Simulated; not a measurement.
# Timings for SiCl5: PBE and r²SCAN

The system is a crystal of composition SiCl5. A run at the r²SCAN level (6 atoms, 6×4×4 k mesh) finished in 1.8 min, on 1 thread of an AMD EPYC (Zen 3). Every run below took under ten minutes.

Cell: 6 atoms, space group Pm, edges of 6.401, 7.336 and 7.331 Å, angles of 90°, 100.7° and 90°, 56.37 Å³ per atom. Single points with forces and stress, run with an electronic-structure code. Settings: a 6×4×4 k mesh; no spin polarisation. Each run used 1 thread of an AMD EPYC (Zen 3).

| Method | Basis | Gap (eV) | Pressure (GPa) | Largest force (eV/Å) | Wall time | Notes |
| --- | --- | --- | --- | --- | --- | --- |
| PBE | PAW, 420 eV | none | 0.0 | 0.005 | 4.9 min | also bands on a path, DOS, Bader charges, populations and fields on a grid |
| r²SCAN | PAW, 500 eV | none | −0.5 | 0.333 | 1.8 min |  |

No ratio is drawn from the two times, since the runs differ in settings.

The r²SCAN run was launched with `dft run input.yaml --threads 1 --pin off --max-ram 2560MiB --backend cpu --events-out ev --progress --plain --runs-dir out`.

Times are wall-clock times, each measured once on a shared host, where other jobs can slow it. The times of the program are those of a development build of December 2026. Results belong to these settings; their convergence is not shown here.
